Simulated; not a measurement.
How long does r²SCAN take for CH4BFSi?

CH4BFSi (SMILES C=[BH-][SiH+]F) has 8 atoms, and is taken here as neutral and with spin multiplicity 1. A run at the r²SCAN-D4/def2-SVP level (80 basis functions) took 0.93 s, on 2 threads of an Intel Xeon Platinum 8375C (Ice Lake). Every run below took under ten seconds.

Neighbour distances include: Si–F 1.63 Å, B–Si 1.89 Å, B–C 1.46 Å, Si–H 1.47 Å. Single points, computed with an electronic-structure code. Each run used 2 threads of an Intel Xeon Platinum 8375C (Ice Lake).

Method     Basis                    Energy (hartree)  Wall time  Notes
r²SCAN-D4  def2-SVP (80 functions)  −454.33348        0.93 s     no search from other starts
HF         STO-3G (28 functions)    −447.63628        0.12 s

No cost ratio is given, since the runs differ in settings.

The r²SCAN-D4/def2-SVP run was launched with:
    dft run input.yaml --threads 2 --pin off --max-ram 4350MiB --events-out events.jsonl --progress --plain --runs-dir runs

Each time is the wall time of a single run on a host shared with other jobs, which makes it rough. The program was a development build of December 2026, and later builds may differ in speed. Unless noted, its times include a search for a lower state from other starts. The results hold for the settings shown, and need not be converged.
